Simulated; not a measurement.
# What HF and r²SCAN cost for C4H5FO3

C4H5FO3 (SMILES C=COC(=O)OCF) has 13 atoms, and is taken here as neutral and with spin multiplicity 1. A run at the r²SCAN-D4/def2-SVP level (137 basis functions) finished in 1.7 s, on 4 threads of an Arm Neoverse V1. Every run below took under ten seconds.

Neighbour distances: C–F 1.36 Å, C–O 1.19 to 1.39 Å, C–C 1.32 Å, C–H 1.07 to 1.10 Å. Single points, computed with an electronic-structure code. Each one ran with 4 threads of an Arm Neoverse V1.

| Method | Basis | Energy (hartree) | Wall time | Notes |
| --- | --- | --- | --- | --- |
| r²SCAN-D4 | def2-SVP (137 functions) | −480.32669 | 1.7 s | no search from other starts |
| HF | STO-3G (45 functions) | −472.04614 | 0.16 s |  |

No ratio is drawn from the two times, since the runs differ in settings.

The r²SCAN-D4/def2-SVP run was launched with `dft run input.yaml --threads 4 --pin off --max-ram 7830MiB --events-out events.jsonl --progress --plain --runs-dir runs`.

Each time is the wall time of a single run on a host shared with other jobs, which makes it rough. The times of the program are those of a development build of December 2026. Unless noted, its times include a search for a lower state from other starts. The results hold for the settings shown, and need not be converged.
